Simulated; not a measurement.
# How long does r²SCAN take for HF?

The system is a crystal of composition HF. A run at the r²SCAN level (2 atoms, 12×12×12 k mesh) took 1.8 s, on 1 thread of an AMD EPYC 9R45 (Zen 5), building on an earlier run. Every run below took under ten seconds.

Cell: 2 atoms, space group I4/mmm, edges of 3.285 Å, angles of 96.8°, 96.8° and 139.6°, 10.77 Å³ per atom. Single points with analysis of states, run with an electronic-structure code. Settings: a 12×12×12 k mesh; no spin polarisation; started from an earlier run. Each one ran with 1 thread of an AMD EPYC 9R45 (Zen 5).

| Method | Basis | Gap (eV) | Wall time |
| --- | --- | --- | --- |
| PBE-D3(BJ) | PAW, 420 eV | 7.92 | 1.0 s |
| r²SCAN | PAW, 500 eV | 8.79 | 1.8 s |

No cost ratio is given, since the runs differ in settings.

The r²SCAN run was launched with `dft run input.yaml --threads 1 --pin off --max-ram 2560MiB --backend cpu --events-out ev --progress --plain --runs-dir out`.

Times are wall-clock times, each measured once on a shared host, where other jobs can slow it. The times of the program are those of a development build of December 2026. Gaps are read on the k mesh, which can miss the band edges. The results hold for the settings shown, and need not be converged.
